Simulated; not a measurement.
# Timings for AgPH2S: HF and r²SCAN

AgPH2S (SMILES [PH2+]1[S][Ag-]1) has 5 atoms, and is taken here as neutral and with spin multiplicity 1. A run at the r²SCAN-D4/def2-SVP level (77 basis functions) needed 2.4 s, on 1 thread of an Arm Neoverse V1.

Neighbour distances: Ag–S 2.32 Å, Ag–P 3.02 Å, P–S 2.09 Å, P–H 1.39 Å. Single points, computed with an electronic-structure code. Hardware for each run: 1 thread of an Arm Neoverse V1.
- r²SCAN-D4 (def2-SVP, 77 functions; no search from other starts; core potential): 2.4 s; energy −887.47995 hartree
- HF (STO-3G, 47 functions): 1.0 s; energy −5877.78970 hartree

No ratio is drawn from the two times, since the runs differ in settings.

The r²SCAN-D4/def2-SVP run was launched with `dft run input.yaml --threads 1 --pin off --max-ram 2610MiB --events-out events.jsonl --progress --plain --runs-dir runs`.

Each time is the wall time of a single run on a shared host, where other jobs can slow it. The program was a development build of December 2026, and later builds may differ in speed. Unless noted, its times include a search for a lower state from other starts. The results hold for the settings shown, and need not be converged.
